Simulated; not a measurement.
# Timings for Sn2SiH3: HF and r²SCAN

Sn2SiH3 (SMILES [SnH][SiH]=[SnH]) has 6 atoms, and is taken here as neutral and with spin multiplicity 2. A run at the r²SCAN-D4/def2-SVP level (85 basis functions) took 6.0 s, on 1 thread of an Intel Xeon Platinum 8259CL (Cascade Lake). Every run below took under a minute.

Neighbour distances: Sn–Si 2.51 to 2.57 Å, Sn–H 1.82 to 2.02 Å, Si–H 1.48 Å. Single points, run with an electronic-structure code. Settings: unrestricted. Hardware for each run: 1 thread of an Intel Xeon Platinum 8259CL (Cascade Lake).

| Method | Basis | Energy (hartree) | Wall time | Notes |
| --- | --- | --- | --- | --- |
| r²SCAN-D4 | def2-SVP (85 functions) | −719.88180 | 6.0 s | no search from other starts; core potential |
| HF | STO-3G (66 functions) | −12213.79409 | 23 s |  |

No ratio is drawn from the two times, since the runs differ in settings.

The r²SCAN-D4/def2-SVP run was launched with `dft run input.yaml --threads 1 --pin off --max-ram 2610MiB --events-out events.jsonl --progress --plain --runs-dir runs`.

Each time is the wall time of a single run on a host shared with other jobs, which makes it rough. The program was a development build of December 2026, and later builds may differ in speed. Unless noted, its times include a search for a lower state from other starts. Results belong to these settings; their convergence is not shown here.
